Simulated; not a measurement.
# How long does r²SCAN take for SeO2?

The system is a crystal of composition SeO2. A relaxation of cell and atoms at the r²SCAN+rVV10 level (3 atoms, 8×8×8 k mesh) took 52 s, on 2 threads of an AMD EPYC 7R13 (Zen 3). Every run below took under five minutes.

Starting cell: 3 atoms, space group R3m, edges of 5.497 Å, angles of 31.8°, 13.65 Å³ per atom. Relaxation of cell and atoms, run with an electronic-structure code. Further output: fields on a grid. Settings: plane waves to 500 eV with PAW; an 8×8×8 k mesh; no spin polarisation. r²SCAN+rVV10 took 52 s on 2 threads of an AMD EPYC 7R13 (Zen 3). Result: relaxed volume 12.48 Å³/atom, gap 1.17 eV.

Starting cell: 3 atoms, space group R3m, edges of 5.757 Å, angles of 28.4°, 12.75 Å³ per atom. Relaxation of cell and atoms, run with an electronic-structure code. Settings: plane waves to 420 eV with PAW; a 6×6×6 k mesh; no spin polarisation. PBE took 74 s on 1 thread of an Intel Xeon at 2.5 GHz (Skylake/Cascade Lake). Result: relaxed volume 14.42 Å³/atom, gap 1.22 eV.

A busy host probably lengthened the run of PBE.

The r²SCAN+rVV10 run was launched with `dft run input.yaml --threads 2 --pin off --max-ram 29491MiB --backend cpu --events-out ev --progress --plain --runs-dir out`.

Each time is the wall time of a single run on a shared host, where other jobs can slow it. The times of the program are those of a development build of December 2026. Gaps are read on the k mesh, which can miss the band edges. Results belong to these settings; their convergence is not shown here.
